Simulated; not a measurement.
How long does CCSD(T) take for CH7BFNSi?

CH7BFNSi has 12 atoms, and is taken here with a charge of +1 and with spin multiplicity 2. A run at the CCSD(T)/def2-SVP level (109 basis functions) needed 7.0 min, on 1 thread of an Arm Neoverse V1. Every run below took under ten minutes.

Neighbour distances include: Si–C 1.88 Å, B–Si 2.03 Å, B–F 1.35 Å, B–N 1.39 Å. Single points, run with an electronic-structure code. Settings: unrestricted. Hardware for each run: 1 thread of an Arm Neoverse V1.

Method   Basis                     Energy (hartree)  Correlation energy (hartree)  Wall time  Notes
PBE      def2-SVP (109 functions)  −510.32990        –                             37 s
SVWN5    def2-SVP (109 functions)  −507.81996        –                             27 s
r²SCAN   def2-SVP (109 functions)  −510.59668        –                             78 s
HF       def2-SVP (109 functions)  −508.94385        –                             20 s
B3LYP    6-31G* (93 functions)     −510.99866        –                             44 s
PBE0     def2-SVP (109 functions)  −510.36960        –                             38 s
MP2      def2-SVP (109 functions)  −509.58025        −0.63639                      16 s       9 frozen orbitals
CCSD(T)  def2-SVP (109 functions)  −509.65958        −0.71573                      7.0 min    9 frozen orbitals

No ratio to PBE/def2-SVP is drawn for the higher levels, because of different settings or searches for a lower state. MP2/def2-SVP gives 89 % of the correlation energy of CCSD(T)/def2-SVP.

The CCSD(T)/def2-SVP run was launched with:
    dft run run.yaml --threads 1 --pin off --max-ram 2610MiB --events-out events.jsonl --progress --plain --runs-dir runs

Each time is the wall time of a single run on a host shared with other jobs, which makes it rough. The program was a development build of December 2026, and later builds may differ in speed. Unless noted, its times include a search for a lower state from other starts. Results belong to these settings; their convergence is not shown here.
